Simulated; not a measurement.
# Timings for C2H3I3Sn: PBE, CCSD(T) and more

C2H3I3Sn has 9 atoms, and is taken here as neutral and with spin multiplicity 1. A run at the CCSD(T)/def2-SVP level (147 basis functions) finished in 16 s, on one NVIDIA H100 GPU and 2 threads of an AMD EPYC 7R13 (Zen 3), building on an earlier run.

Neighbour distances: Sn–I 2.71 to 2.72 Å, Sn–C 2.15 Å, C–C 1.34 Å, C–H 1.10 to 1.11 Å. Single points, run with an electronic-structure code. Settings: no search from other starts.

| Method | Basis | Energy (hartree) | Correlation energy (hartree) | HOMO–LUMO gap (eV) | Wall time | Hardware | Notes |
| --- | --- | --- | --- | --- | --- | --- | --- |
| PBE-D4 | def2-TZVP (280 functions) | −1185.46230 | – | 2.75 | 11 s | 1 × NVIDIA H100 + 2 threads, AMD EPYC 7R13 (Zen 3) | core potential; started from an earlier run |
| r²SCAN-D4 | def2-TZVP (280 functions) | −1185.97929 | – | 3.14 | 9.5 s | 1 × NVIDIA H100 + 2 threads, AMD EPYC 7R13 (Zen 3) | core potential; started from an earlier run |
| HF | STO-3G (121 functions) | −26592.11508 | – | 12.70 | 4.5 s | 2 threads, AMD EPYC 7R13 (Zen 3) |  |
| B3LYP-D4 | def2-TZVP (280 functions) | −1185.97347 | – | 4.09 | 10 s | 1 × NVIDIA H100 + 2 threads, AMD EPYC 7R13 (Zen 3) | core potential; started from an earlier run |
| PBE0-D4 | def2-TZVP (280 functions) | −1185.55501 | – | 4.58 | 18 s | 1 × NVIDIA H100 + 2 threads, AMD EPYC 7R13 (Zen 3) | core potential; started from an earlier run |
| B2PLYP | def2-TZVP (280 functions) | −1184.80830 | – | – | 12 s | 1 × NVIDIA H100 + 2 threads, AMD EPYC 7R13 (Zen 3) | 18 frozen orbitals; core potential; started from an earlier run |
| MP2 | def2-TZVP (280 functions) | −1183.08369 | −2.11260 | – | 9.5 s | 1 × NVIDIA H100 + 2 threads, AMD EPYC 7R13 (Zen 3) | 18 frozen orbitals; core potential; started from an earlier run |
| RPA@PBE | def2-TZVP (280 functions) | −1183.66654 | −2.76850 | – | 14 s | 1 × NVIDIA H100 + 2 threads, AMD EPYC 7R13 (Zen 3) | 18 frozen orbitals; core potential; started from an earlier run |
| CCSD(T) | def2-SVP (147 functions) | −1181.63732 | −0.79001 | – | 16 s | 1 × NVIDIA H100 + 2 threads, AMD EPYC 7R13 (Zen 3) | 18 frozen orbitals; core potential; started from an earlier run |

No ratio to PBE-D4/def2-TZVP is drawn for the higher levels, because of different settings or a start from an earlier run.

The CCSD(T)/def2-SVP run was launched with `dft run in.yaml --threads 2 --pin off --events-out ev --progress --plain --max-ram 32768MiB --backend cuda --devices 0, --max-vram 18GiB`.

Each time is the wall time of a single run on a shared host, where other jobs can slow it. Other jobs may have used the GPU too. The times of the program are those of a development build of December 2026. Results belong to these settings; their convergence is not shown here.
